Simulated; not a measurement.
# What RPBE and revPBE0 cost for CH5GeNO

CH5GeNO has 9 atoms, and is taken here with a charge of −1 and with spin multiplicity 2. A run at the revPBE0-D3(BJ)/def2-TZVPD level (213 basis functions) finished in 40 s, on 4 threads of an Arm Neoverse N1.

Neighbour distances include: Ge–O 1.79 Å, Ge–N 1.86 Å, C–N 1.26 Å, Ge–H 1.53 to 1.54 Å. Single points, run with an electronic-structure code. Settings: unrestricted. Hardware for each run: 4 threads of an Arm Neoverse N1.
- RPBE-D3(BJ)-ATM (def2-TZVPP, 211 functions; no search from other starts): 3.7 s; energy −2248.04964 hartree
- revPBE0-D3(BJ) (def2-TZVPD, 213 functions; also forces): 40 s; energy −2247.91335 hartree

No cost ratio is given, since the runs differ in settings.

The revPBE0-D3(BJ)/def2-TZVPD run was launched with `dft run in.yaml --threads 4 --pin off --events-out ev --progress --plain --max-ram 10444MiB`.

Each time is the wall time of a single run on a host shared with other jobs, which makes it rough. The times of the program are those of a development build of December 2026. Unless noted, its times include a search for a lower state from other starts. The results hold for the settings shown, and need not be converged.
